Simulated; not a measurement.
# LiSi47C48: results and run times by method

The system is a supercell of composition LiSi47C48. A run at the HSE06 level (96 atoms, 1×1×1 shifted k mesh) needed 8.8 min, on 8 threads of an Arm Neoverse V2, building on an earlier run. Every run below took under ten minutes.

Cell: 96 atoms, edges of 10.718, 10.718 and 10.129 Å, angles of 90°, 90° and 120°, 10.50 Å³ per atom. Single points with forces, run with an electronic-structure code. Settings: spin-polarised; total moment held. Each one ran with 8 threads of an Arm Neoverse V2.
- PBE (plane waves to 420 eV with PAW (an earlier set); 2×2×2 shifted mesh; started from an earlier run; also populations, field gradients and analysis of states): 1.8 min; gap 0.38 eV, largest force 0.090 eV/Å, net moment 1.00 μB
- r²SCAN (plane waves to 500 eV with PAW (an earlier set); 1×1×1 shifted mesh): 43 s; gap 0.68 eV, largest force 0.207 eV/Å, net moment 1.00 μB
- HSE06 (plane waves to 420 eV with PAW (an earlier set); 1×1×1 shifted mesh; started from an earlier run; also populations, field gradients and analysis of states): 8.8 min; largest force 0.375 eV/Å

No ratio to PBE is drawn for r²SCAN or HSE06, since the runs differ in settings. At one k point in this cell, the results of HSE06 may be off.

The HSE06 run was launched with `dft run input.yaml --threads 8 --pin off --max-ram 18841MiB --backend cpu --events-out ev --progress --plain --runs-dir out`.

Each time is the wall time of a single run on a shared host, where other jobs can slow it. The program was a development build of December 2026, and later builds may differ in speed. With spin, its times can include a search for a lower state. Gaps lie between the cell's highest filled and lowest empty level on the k mesh. The results hold for the settings shown, and need not be converged.
